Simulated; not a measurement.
# Timings for C2H6BiCl: PBE, PBE0 and more

C2H6BiCl has 10 atoms, and is taken here with a charge of +1 and with spin multiplicity 2. A run at the PBE0-D4/def2-TZVP level (185 basis functions) finished in 7.0 s, on 4 threads of an Arm Neoverse V1, building on an earlier run. Every run below took under ten seconds.

Neighbour distances: Bi–Cl 2.51 Å, C–Bi 2.29 Å, C–H 1.10 Å. Single points, computed with an electronic-structure code. Settings: def2-TZVP (185 functions); unrestricted; no search from other starts; core potential; started from an earlier run. Each one ran with 4 threads of an Arm Neoverse V1.
- PBE-D4: 3.4 s; energy −754.15043 hartree
- r²SCAN-D4: 9.0 s; energy −754.43438 hartree
- PBE0-D4: 7.0 s; energy −754.16335 hartree

No ratio to PBE-D4 is drawn for r²SCAN-D4 or PBE0-D4, because of a start from an earlier run.

The PBE0-D4 run was launched with `dft run in.yaml --threads 4 --pin off --events-out ev --progress --plain --max-ram 3916MiB`.

Each time is the wall time of a single run on a host shared with other jobs, which makes it rough. The times of the program are those of a development build of December 2026. Results belong to these settings; their convergence is not shown here.
